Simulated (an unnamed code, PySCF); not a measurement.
# C4H7FS at 3 levels of theory: results, times and hardware

C4H7FS (SMILES CC1SC1CF) has 13 atoms, and is taken here as neutral and with spin multiplicity 1. An NMR calculation at the PBE0/pcSseg-1 level (144 basis functions) finished in 16 s in PySCF, on 1 thread of an Arm Neoverse V1.

Neighbour distances: C–S 1.80 to 1.81 Å, C–F 1.38 Å, C–C 1.49 to 1.51 Å, C–H 1.09 to 1.10 Å. NMR calculations, run with PySCF 2.14.0 (with in-house routines). Settings: density fitting. Each run used 1 thread of an Arm Neoverse V1.

| Method | Basis | Mean C shielding (ppm) | Mean H shielding (ppm) | HOMO–LUMO gap (eV) | Wall time | Notes |
| --- | --- | --- | --- | --- | --- | --- |
| LDA | 6-31++G** (154 functions) | 149.9 | 28.20 | 4.39 | 20 s |  |
| PBE0 | pcSseg-1 (144 functions) | 141.2 | 28.77 | 6.90 | 16 s | also field gradients |

No cost ratio is given, since the runs differ in settings.

Another geometry was used too. Neighbour distances: C–S 1.80 to 1.81 Å, C–F 1.38 Å, C–C 1.48 to 1.51 Å, C–H 1.09 Å. Single point, computed with the unnamed code. Settings: def2-SVP (123 functions); no search from other starts; r²SCAN-D4 on 2 threads of an Arm Neoverse V2. Result: energy −654.16897 hartree.

The r²SCAN-D4/def2-SVP run was launched with `dft run input.yaml --threads 2 --pin off --max-ram 4350MiB --events-out events.jsonl --progress --plain --runs-dir runs`.

Times are wall-clock times, each measured once on a host shared with other jobs, which makes it rough. The unnamed code was a development build of December 2026. Results belong to these settings; their convergence is not shown here.
